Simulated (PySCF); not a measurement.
# How long does PBE0 take for C5H4F2O2?

C5H4F2O2 (SMILES CC(=O)C1(F)C=C(F)O1) has 13 atoms, and is taken here as neutral and with spin multiplicity 1. An NMR calculation at the PBE0/pcSseg-1 level (173 basis functions) took 25 s in PySCF, on 1 thread of an Intel Xeon Platinum 8259CL (Cascade Lake). Every run below took under a minute.

Neighbour distances: C–F 1.30 to 1.35 Å, C–O 1.19 to 1.45 Å, C–C 1.33 to 1.55 Å, C–H 1.07 to 1.09 Å. NMR calculation, computed with PySCF 2.14.0 (with in-house routines). Settings: pcSseg-1 (173 functions); density fitting; continuum solvent, acetone. BHandHLYP took 25 s on 1 thread of an Intel Xeon Platinum 8259CL (Cascade Lake). Result: mean C shielding 66.0 ppm, mean H shielding 28.48 ppm, HOMO–LUMO gap 8.69 eV.

Another geometry was used too. Neighbour distances: C–F 1.31 to 1.35 Å, C–O 1.20 to 1.45 Å, C–C 1.33 to 1.54 Å, C–H 1.06 to 1.09 Å. NMR calculation, run with PySCF 2.14.0 (with in-house routines). Settings: pcSseg-1 (173 functions); density fitting. PBE0 took 25 s on 1 thread of an Intel Xeon Platinum 8259CL (Cascade Lake). Result: mean C shielding 65.5 ppm, mean H shielding 28.65 ppm, HOMO–LUMO gap 6.03 eV.

Each time is the wall time of a single run on a host shared with other jobs, which makes it rough. The results hold for the settings shown, and need not be converged.
